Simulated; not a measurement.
# How long does HSE06 take for Ga4PN3?

The system is a crystal of composition Ga4PN3. A run at the HSE06 level (8 atoms, 6×6×2 k mesh) needed 6.1 min, on 4 threads of an Intel Xeon at 2.5 GHz (Skylake/Cascade Lake). Every run below took under ten minutes.

Cell: 8 atoms, space group P3m1, edges of 3.337, 3.337 and 11.049 Å, angles of 90°, 90° and 120°, 13.32 Å³ per atom. Single points with forces, stress and bands on a path, computed with an electronic-structure code. Settings: no spin polarisation. Each one ran with 4 threads of an Intel Xeon at 2.5 GHz (Skylake/Cascade Lake).

| Method | Basis | k mesh | Gap (eV) | Pressure (GPa) | Largest force (eV/Å) | Wall time |
| --- | --- | --- | --- | --- | --- | --- |
| PBE | PAW, 420 eV | 12×12×2 | none | 4.8 | 0.261 | 16 s |
| r²SCAN | PAW, 500 eV | 12×12×2 | none | 0.0 | 0.001 | 23 s |
| HSE06 | PAW, 420 eV | 6×6×2 | none | 0.1 | 0.044 | 6.1 min |

No ratio to PBE is drawn for r²SCAN or HSE06, since the runs differ in settings.

Starting cell: 8 atoms, space group P3m1, edges of 3.370, 3.370 and 11.204 Å, angles of 90°, 90° and 120°, 13.77 Å³ per atom. Relaxation of cell and atoms, computed with an electronic-structure code. Further output: fields on a grid. Settings: plane waves to 500 eV with PAW; a 12×12×2 k mesh; no spin polarisation. r²SCAN took 1.9 min on 4 threads of an Intel Xeon at 2.5 GHz (Skylake/Cascade Lake). Result: relaxed volume 13.32 Å³/atom, no gap.

The HSE06 run was launched with `dft run input.yaml --threads 4 --pin off --max-ram 6451MiB --backend cpu --events-out ev --progress --plain --runs-dir out`.

Each time is the wall time of a single run on a shared host, where other jobs can slow it. The program was a development build of December 2026, and later builds may differ in speed. The results hold for the settings shown, and need not be converged.
